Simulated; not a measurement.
# What PBEsol and r²SCAN cost for MgTiF6

The system is a crystal of composition MgTiF6. A relaxation of cell and atoms at the r²SCAN+rVV10 level (8 atoms, 6×6×6 k mesh) needed 39 s, on 4 threads of an Arm Neoverse V1. Every run below took under a minute.

Starting cell: 8 atoms, space group Fm-3m, edges of 5.448 Å, angles of 120°, 120° and 90°, 14.29 Å³ per atom. Relaxation of cell and atoms, computed with an electronic-structure code. Settings: plane waves to 500 eV with PAW; a 6×6×6 k mesh; no spin polarisation. r²SCAN+rVV10 took 39 s on 4 threads of an Arm Neoverse V1. Result: relaxed volume 14.08 Å³/atom, gap 5.21 eV.

Starting cell: 8 atoms, space group I4/mmm, edges of 5.341 Å, angles of 121.8°, 121.8° and 87°, 13.09 Å³ per atom. Relaxation of cell and atoms, computed with an electronic-structure code. Settings: plane waves to 420 eV with PAW; a 6×6×6 k mesh; no spin polarisation. PBEsol took 22 s on 4 threads of an Arm Neoverse V1. Result: relaxed volume 14.29 Å³/atom, gap 4.72 eV.

The r²SCAN+rVV10 run was launched with `dft run input.yaml --threads 4 --pin off --max-ram 4608MiB --backend cpu --events-out ev --progress --plain --runs-dir out`.

Times are wall-clock times, each measured once on a host shared with other jobs, which makes it rough. The program was a development build of December 2026, and later builds may differ in speed. Gaps are read on the k mesh, which can miss the band edges. The results hold for the settings shown, and need not be converged.
